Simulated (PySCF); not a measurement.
# Timings for C2H9NSi2: HF, CCSD and more

C2H9NSi2 (SMILES C=C[SiH2][SiH2]N) has 14 atoms, and is taken here as neutral and with spin multiplicity 1. A run at the CCSD/6-31G** level (123 basis functions) took 62 s in PySCF, on 1 thread of an Intel Xeon at 2.7 GHz. Every run below took under five minutes.

Neighbour distances include: Si–Si 2.32 Å, Si–N 1.73 Å, Si–C 1.89 Å, C–C 1.32 Å. Single points, computed with PySCF 2.14.0. Each one ran with 1 thread of an Intel Xeon at 2.7 GHz.
- HF (def2-SVP, 123 functions; also forces): 26 s; energy −712.99853 hartree, HOMO–LUMO gap 12.80 eV, dipole 1.49 D
- B3LYP (6-31G*, 101 functions; Cartesian functions; also forces): 57 s; energy −715.35323 hartree, HOMO–LUMO gap 6.02 eV, dipole 1.59 D
- PBE0 (def2-SVP, 123 functions; also forces): 89 s; energy −714.65564 hartree, HOMO–LUMO gap 6.30 eV, dipole 1.53 D
- B2PLYP (def2-SVP, 123 functions; 13 frozen orbitals): 45 s; energy −714.64977 hartree
- CCSD (6-31G**, 123 functions; 13 frozen orbitals): 62 s; energy −713.95176 hartree, correlation energy −0.69339 hartree

No ratio to HF/def2-SVP is drawn for the higher levels, because of different settings or possibly different loads on the hosts.

The CCSD/6-31G** run was launched with `OMP_NUM_THREADS=1 python input.py`.

Times are wall-clock times, each measured once on a host shared with other jobs, which makes it rough. Results belong to these settings; their convergence is not shown here.
